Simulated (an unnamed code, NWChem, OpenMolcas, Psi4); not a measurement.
# CHClGeNO: results and run times by method

CHClGeNO (SMILES O=C=[N][GeH][Cl]) has 6 atoms, and is taken here as neutral and with spin multiplicity 2. A run at the CCSD(T)/def2-SVP level (97 basis functions) needed 2.7 min in the unnamed code, on 1 thread of an Arm Neoverse V1.

Neighbour distances include: Ge–Cl 2.16 Å, Ge–N 1.83 Å, C–O 1.16 Å, C–N 1.21 Å. Single points, computed with the unnamed code. Settings: def2-SVP (97 functions); unrestricted. Each one ran with 1 thread of an Arm Neoverse V1.

| Method | Energy (hartree) | Correlation energy (hartree) | Wall time | Notes |
| --- | --- | --- | --- | --- |
| PBE | −2704.70712 | – | 12 s |  |
| revPBE | −2705.10235 | – | 13 s |  |
| r²SCAN | −2705.27099 | – | 35 s |  |
| HF | −2702.13738 | – | 6.3 s |  |
| B3LYP | −2705.44257 | – | 19 s |  |
| PBE0 | −2704.79007 | – | 21 s |  |
| ωB97M-V | −2705.20452 | – | 2.5 min |  |
| B2PLYP | −2704.71171 | – | 24 s | 17 frozen orbitals |
| MP2 | −2702.93036 | −0.79298 | 6.9 s | 17 frozen orbitals |
| RPA@PBE | −2703.26332 | −1.19431 | 24 s | 17 frozen orbitals |
| CCSD(T) | −2702.96950 | −0.83212 | 2.7 min | 17 frozen orbitals |

No ratio to PBE is drawn for the higher levels, because of different settings or searches for a lower state. MP2 gives 95 % of the correlation energy of CCSD(T).

The geometry is the same as above. Single points, run with Psi4 1.11. Settings: def2-SVP (97 functions); unrestricted.

| Method | Energy (hartree) | Correlation energy (hartree) | Dipole (D) | Notes |
| --- | --- | --- | --- | --- |
| PBE | −2704.70712 | – | 1.86 |  |
| TPSS | −2705.41395 | – | 1.93 |  |
| HF | −2702.13738 | – | 2.80 | also forces |
| ωB97M-V | −2705.20452 | – | 2.26 |  |
| DSD-PBEP86 | −2703.89678 | – | – | 17 frozen orbitals; density fitting for correlation |
| MP2 | −2702.93036 | −0.79298 | – | 17 frozen orbitals |
| MP3 | −2702.92256 | −0.78518 | – | 17 frozen orbitals |
| CCSD | −2702.94055 | −0.80318 | – | 17 frozen orbitals |

MP2 gives 99 % of the correlation energy of CCSD.

The geometry is the same as above. Single points, computed with OpenMolcas 26.06. Settings: def2-SVP (97 functions); unrestricted. Each one ran with 1 thread of an AMD EPYC 7R43 (Zen 3).

| Method | Energy (hartree) | Dipole (D) | Notes |
| --- | --- | --- | --- |
| PBE | −2704.70712 | 1.86 | also forces |
| r²SCAN | −2705.27086 | 2.13 |  |
| HF | −2702.13738 | 2.80 | also forces |
| PBE0 | −2704.79007 | 2.21 | also forces |

With matching settings and hardware, PBE0 took about as long as PBE. No ratio to PBE is drawn for r²SCAN, since the runs differ in settings.

The geometry is the same as above. Single points with forces, computed with NWChem 7.3.0. Settings: def2-SVP (97 functions); unrestricted. Each run used 1 thread of an AMD EPYC 7R43 (Zen 3).

| Method | Energy (hartree) | Correlation energy (hartree) | Dipole (D) | Notes |
| --- | --- | --- | --- | --- |
| SVWN5 | −2699.45099 | – | 1.88 |  |
| HF | −2702.13738 | – | – |  |
| B3LYP | −2705.44257 | – | 2.10 |  |
| MP2 | −2702.93036 | −0.79298 | – | 17 frozen orbitals |

The CCSD(T) run was launched with `dft run input.yaml --threads 1 --pin off --max-ram 3480MiB --events-out events.jsonl --progress --plain --runs-dir runs`.

Times are wall-clock times, each measured once on a host shared with other jobs, which makes it rough. The unnamed code was a development build of December 2026, and later builds may differ in speed. Unless noted, its times include a search for a lower state from other starts. Results belong to these settings; their convergence is not shown here.
